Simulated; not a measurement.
# The cost of calculations on BSiH2OF

BSiH2OF (SMILES O=[Si+][BH2-]F) has 6 atoms, and is taken here as neutral and with spin multiplicity 1. A run at the r²SCAN-D4/def2-SVP level (70 basis functions) took 0.80 s, on 1 thread of an Intel Xeon 6975P-C (Granite Rapids).

Neighbour distances: Si–O 1.50 Å, B–Si 1.99 Å, B–F 1.42 Å, B–H 1.20 Å. Single points, run with an electronic-structure code. Each run used 1 thread of an Intel Xeon 6975P-C (Granite Rapids).

| Method | Basis | Energy (hartree) | HOMO–LUMO gap (eV) | Wall time | Notes |
| --- | --- | --- | --- | --- | --- |
| r²SCAN-D4 | def2-SVP (70 functions) | −490.24025 | 4.17 | 0.80 s | no search from other starts |
| HF | STO-3G (26 functions) | −482.96860 | – | 0.10 s |  |

No cost ratio is given, since the runs differ in settings.

The r²SCAN-D4/def2-SVP run was launched with `dft run input.yaml --threads 1 --pin off --max-ram 2610MiB --events-out events.jsonl --progress --plain --runs-dir runs`.

Times are wall-clock times, each measured once on a host shared with other jobs, which makes it rough. The times of the program are those of a development build of December 2026. Unless noted, its times include a search for a lower state from other starts. The results hold for the settings shown, and need not be converged.
